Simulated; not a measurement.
# The cost of calculations on Ga26AlP27

The system is a supercell of composition Ga26AlP27. A run at the HSE06 level (54 atoms, 1×1×1 shifted k mesh) finished in 25 s, on one NVIDIA H100 GPU and 4 threads of an AMD EPYC 7R13 (Zen 3). Every run below took under a minute.

Cell: 54 atoms, edges of 11.537 Å, angles of 60°, 20.11 Å³ per atom. Single points with forces, populations and analysis of states, computed with an electronic-structure code. Settings: a 1×1×1 shifted k mesh; no spin polarisation; symmetry off. Each one ran with one NVIDIA H100 GPU and 4 threads of an AMD EPYC 7R13 (Zen 3).

| Method | Basis | Gap (eV) | Largest force (eV/Å) | Wall time |
| --- | --- | --- | --- | --- |
| r²SCAN | PAW, 500 eV | 2.23 | 0.059 | 6.5 s |
| HSE06 | PAW, 420 eV | – | 0.085 | 25 s |

No ratio is drawn from the two times, since the runs differ in settings. At one k point in this cell, the results of HSE06 may be off.

The HSE06 run was launched with `dft run in.yaml --threads 4 --pin off --max-ram 42750MiB --runs-dir r --events-out ev --progress --plain --backend cuda --devices 0, --max-vram 37GiB`.

Each time is the wall time of a single run on a shared host, where other jobs can slow it. Other jobs may have used the GPU too. The program was a development build of December 2026, and later builds may differ in speed. Gaps lie between the cell's highest filled and lowest empty level on the k mesh. The results hold for the settings shown, and need not be converged.
